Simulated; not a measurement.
# The cost of calculations on BeAl31P32

The system is a supercell of composition BeAl31P32. A run at the HSE06 level (64 atoms, 1×1×1 shifted k mesh) needed 21 s, on one NVIDIA GB200 GPU and 8 threads of an Arm Neoverse V2.

Cell: 64 atoms, edges of 10.940 Å, angles of 90°, 20.46 Å³ per atom. Single point with forces, populations and analysis of states, run with an electronic-structure code. Settings: plane waves to 420 eV with PAW; a 1×1×1 shifted k mesh; spin-polarised; symmetry off. HSE06 took 21 s on one NVIDIA GB200 GPU and 8 threads of an Arm Neoverse V2. Result: largest force 0.220 eV/Å.

At one k point in this cell, the results of HSE06 may be off.

Starting cell: 64 atoms, edges of 10.940 Å, angles of 90°, 20.46 Å³ per atom. Its atoms' positions may differ from those above. Relaxation of the atoms, run with an electronic-structure code. Further output: populations. Settings: plane waves to 420 eV with PAW; a 1×1×1 shifted k mesh; spin-polarised; symmetry off. PBEsol took 5.2 s on one NVIDIA GB200 GPU and 8 threads of an Arm Neoverse V2. Result: gap 0.02 eV, net moment 0.81 μB.

The HSE06 run was launched with `dft run in.yaml --threads 8 --pin off --max-ram 118750MiB --runs-dir r --events-out ev --progress --plain --backend cuda --devices 0, --max-vram 170GiB`.

Times are wall-clock times, each measured once on a shared host, where other jobs can slow it. Other jobs may have used the GPU too. The times of the program are those of a development build of December 2026. With spin, its times can include a search for a lower state. Gaps lie between the cell's highest filled and lowest empty level on the k mesh. The results hold for the settings shown, and need not be converged.
